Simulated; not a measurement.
# The cost of calculations on CH5Cl2GeN

CH5Cl2GeN (SMILES [NH2][GeH2][CH](Cl)Cl) has 10 atoms, and is taken here as neutral and with spin multiplicity 1. A run at the MP2/aug-cc-pVTZ level (366 basis functions) finished in 47 s, on 4 threads of an Arm Neoverse V2. Every run below took under a minute.

Neighbour distances include: Ge–N 1.79 Å, Ge–C 2.02 Å, C–Cl 1.77 Å, Ge–H 1.50 Å. Single points, computed with an electronic-structure code.
- B2PLYP (cc-pVQZ, 446 functions; 21 frozen orbitals): 30 s on 4 threads of an Arm Neoverse V1; energy −3092.72456 hartree
- MP2 (aug-cc-pVTZ, 366 functions; 21 frozen orbitals): 47 s on 4 threads of an Arm Neoverse V2; energy −3090.71381 hartree, correlation energy −1.00227 hartree

No ratio is drawn from the two times, since the runs differ in hardware and settings.

The MP2/aug-cc-pVTZ run was launched with `dft run input.yaml --threads 4 --pin off --max-ram 10800MiB --backend cpu --events-out ev --progress --plain --runs-dir out`.

Times are wall-clock times, each measured once on a host shared with other jobs, which makes it rough. The program was a development build of December 2026, and later builds may differ in speed. Unless noted, its times include a search for a lower state from other starts. Results belong to these settings; their convergence is not shown here.
